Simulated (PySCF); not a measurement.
The cost of calculations on C6H13NSi

C6H13NSi (SMILES C=C(C)C1CN[SiH2]C1) has 21 atoms, and is taken here as neutral and with spin multiplicity 1. An NMR calculation at the PBE0/pcSseg-1 level (208 basis functions) finished in 89 s in PySCF, on 1 thread of an AMD EPYC. Every run below took under five minutes.

Neighbour distances include: Si–N 1.74 Å, Si–C 1.89 Å, C–N 1.45 Å, C–C 1.34 to 1.55 Å. NMR calculations, run with PySCF 2.14.0 (with in-house routines). Settings: pcSseg-1 (208 functions); density fitting. Hardware for each run: 1 thread of an AMD EPYC.

Method  Mean C shielding (ppm)  Mean H shielding (ppm)  HOMO–LUMO gap (eV)  Wall time  Notes
PBE     110.2                   28.29                   4.48                2.4 min
PBE0    115.4                   28.46                   6.82                89 s       also field gradients

No ratio is drawn from the two times, since the runs differ in settings.

Each time is the wall time of a single run on a host shared with other jobs, which makes it rough. Results belong to these settings; their convergence is not shown here.
